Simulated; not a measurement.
# How long does CCSD(T) take for AlBH4Cl?

AlBH4Cl has 7 atoms, and is taken here with a charge of −1 and with spin multiplicity 1. A run at the CCSD(T)/def2-SVPD level (103 basis functions) finished in 3.6 s, on 2 threads of an Intel Xeon Platinum 8375C (Ice Lake). Every run below took under ten seconds.

Neighbour distances include: Al–Cl 2.47 Å, B–Cl 2.18 Å, Al–B 2.10 Å, Al–H 1.64 Å. Single points, computed with an electronic-structure code. Hardware for each run: 2 threads of an Intel Xeon Platinum 8375C (Ice Lake).
- PBE0 (def2-TZVPD, 162 functions; also forces): 2.7 s; energy −729.67252 hartree, HOMO–LUMO gap 4.85 eV
- MP2 (def2-TZVPPD, 204 functions; 11 frozen orbitals): 2.7 s; energy −728.91666 hartree, correlation energy −0.41725 hartree
- CCSD(T) (def2-SVPD, 103 functions; 11 frozen orbitals): 3.6 s; energy −728.63660 hartree, correlation energy −0.39575 hartree

No ratio to PBE0/def2-TZVPD is drawn for MP2/def2-TZVPPD or CCSD(T)/def2-SVPD, since the runs differ in settings.

The CCSD(T)/def2-SVPD run was launched with `dft run input.yaml --threads 2 --pin off --max-ram 4350MiB --events-out events.jsonl --progress --plain --runs-dir runs`.

Times are wall-clock times, each measured once on a host shared with other jobs, which makes it rough. The program was a development build of December 2026, and later builds may differ in speed. Unless noted, its times include a search for a lower state from other starts. Results belong to these settings; their convergence is not shown here.
